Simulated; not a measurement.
# The cost of calculations on MgSi2H4ClF

MgSi2H4ClF (SMILES F[SiH2][SiH2][Mg][Cl]) has 9 atoms, and is taken here as neutral and with spin multiplicity 1. A run at the r²SCAN-D4/def2-SVP level (106 basis functions) finished in 1.8 s, on 2 threads of an Intel Xeon at 2.7 GHz. Every run below took under ten seconds.

Neighbour distances include: Mg–Cl 2.17 Å, Si–Si 2.32 Å, Mg–Si 2.49 Å, Si–F 1.67 Å. Single points, run with an electronic-structure code. Each run used 2 threads of an Intel Xeon at 2.7 GHz.

| Method | Basis | Energy (hartree) | Wall time | Notes |
| --- | --- | --- | --- | --- |
| r²SCAN-D4 | def2-SVP (106 functions) | −1341.00886 | 1.8 s | no search from other starts |
| HF | STO-3G (45 functions) | −1323.40839 | 0.24 s |  |

No cost ratio is given, since the runs differ in settings.

The r²SCAN-D4/def2-SVP run was launched with `dft run input.yaml --threads 2 --pin off --max-ram 4350MiB --events-out events.jsonl --progress --plain --runs-dir runs`.

Each time is the wall time of a single run on a host shared with other jobs, which makes it rough. The program was a development build of December 2026, and later builds may differ in speed. Unless noted, its times include a search for a lower state from other starts. Results belong to these settings; their convergence is not shown here.
